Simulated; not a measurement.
# The cost of calculations on GeSi3H9Br

GeSi3H9Br (SMILES [SiH3][Si]([SiH3])([GeH3])Br) has 14 atoms, and is taken here as neutral and with spin multiplicity 1. A run at the CCSD(T)/def2-SVP level (163 basis functions) needed 2.4 min, on 2 threads of an Intel Xeon at 2.5 GHz (Skylake/Cascade Lake). Every run below took under five minutes.

Neighbour distances include: Si–Br 2.27 Å, Ge–Si 2.38 Å, Si–Si 2.35 Å, Ge–H 1.54 Å. Single points, run with an electronic-structure code. Each one ran with 2 threads of an Intel Xeon at 2.5 GHz (Skylake/Cascade Lake).
- MP2 (def2-TZVPP, 348 functions; 33 frozen orbitals): 63 s; energy −5520.81546 hartree, correlation energy −0.91664 hartree
- CCSD(T) (def2-SVP, 163 functions; 33 frozen orbitals): 2.4 min; energy −5519.87019 hartree, correlation energy −0.85990 hartree

No ratio is drawn from the two times, since the runs differ in settings.

Another geometry was used too. Neighbour distances include: Si–Br 2.30 Å, Ge–Si 2.37 Å, Si–Si 2.34 Å, Ge–H 1.50 Å. Single point, computed with an electronic-structure code. Settings: def2-SVP (163 functions); no search from other starts. r²SCAN-D4 took 9.0 s on 2 threads of an Intel Xeon at 2.5 GHz (Skylake/Cascade Lake). Result: energy −5524.14577 hartree, HOMO–LUMO gap 4.89 eV.

The CCSD(T)/def2-SVP run was launched with `dft run input.yaml --threads 2 --pin off --max-ram 5220MiB --events-out events.jsonl --progress --plain --runs-dir runs`.

Each time is the wall time of a single run on a host shared with other jobs, which makes it rough. The program was a development build of December 2026, and later builds may differ in speed. Unless noted, its times include a search for a lower state from other starts. Results belong to these settings; their convergence is not shown here.
